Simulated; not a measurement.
# Timings for Na33Cl32: PBEsol and HSE06

The system is a supercell of composition Na33Cl32. A run at the HSE06 level (65 atoms, 1×1×1 shifted k mesh) needed 32 s, on one NVIDIA GB200 GPU and 8 threads of an Arm Neoverse V2. Every run below took under a minute.

Cell: 65 atoms, edges of 11.200 Å, angles of 90°, 21.61 Å³ per atom. Single point with forces, populations and analysis of states, run with an electronic-structure code. Settings: plane waves to 420 eV with PAW; a 1×1×1 shifted k mesh; spin-polarised; symmetry off. HSE06 took 32 s on one NVIDIA GB200 GPU and 8 threads of an Arm Neoverse V2. Result: largest force 0.018 eV/Å.

At one k point in this cell, the results of HSE06 may be off.

Starting cell: 65 atoms, edges of 11.200 Å, angles of 90°, 21.61 Å³ per atom. Its atoms' positions may differ from those above. Relaxation of the atoms, computed with an electronic-structure code. Further output: populations. Settings: plane waves to 420 eV with PAW; a 1×1×1 shifted k mesh; spin-polarised; symmetry off. PBEsol took 4.5 s on one NVIDIA GB200 GPU and 8 threads of an Arm Neoverse V2. Result: gap 0.07 eV, net moment 0.95 μB.

The HSE06 run was launched with `dft run in.yaml --threads 8 --pin off --max-ram 118750MiB --runs-dir r --events-out ev --progress --plain --backend cuda --devices 0, --max-vram 170GiB`.

Each time is the wall time of a single run on a shared host, where other jobs can slow it. Other jobs may have used the GPU too. The program was a development build of December 2026, and later builds may differ in speed. With spin, its times can include a search for a lower state. Gaps lie between the cell's highest filled and lowest empty level on the k mesh. The results hold for the settings shown, and need not be converged.
